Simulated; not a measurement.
# Timings for CH4AlNS: PBE, CCSD(T) and more

CH4AlNS has 8 atoms, and is taken here as neutral and with spin multiplicity 1. A run at the CCSD(T)/def2-TZVPP level (202 basis functions) finished in 54 s, on 2 threads of an Arm Neoverse V2. Every run below took under a minute.

Neighbour distances include: Al–S 2.28 Å, C–S 1.74 Å, Al–N 2.34 Å, Al–C 2.33 Å. Single points, run with an electronic-structure code. Settings: def2-TZVPP (202 functions). Each run used 2 threads of an Arm Neoverse V2.

| Method | Energy (hartree) | Correlation energy (hartree) | HOMO–LUMO gap (eV) | Wall time | Notes |
| --- | --- | --- | --- | --- | --- |
| PBE-D4 | −735.52021 | – | – | 2.1 s |  |
| r²SCAN-D4 | −735.83258 | – | – | 4.5 s |  |
| B3LYP-D4 | −735.99041 | – | – | 2.8 s |  |
| PBE0-D4 | −735.57730 | – | 5.59 | 3.0 s |  |
| ωB97M-V | −735.86062 | – | – | 10 s |  |
| CCSD(T) | −734.83478 | −0.69190 | – | 54 s | 12 frozen orbitals |

On like hardware and at like settings, r²SCAN-D4 took about 2.1 times as long as PBE-D4, ωB97M-V about 4.7 times and CCSD(T) about 25 times.

The CCSD(T) run was launched with `dft run in.yaml --threads 2 --pin off --events-out ev --progress --plain --max-ram 4352MiB`.

Each time is the wall time of a single run on a host shared with other jobs, which makes it rough. The times of the program are those of a development build of December 2026. Unless noted, its times include a search for a lower state from other starts. Results belong to these settings; their convergence is not shown here.
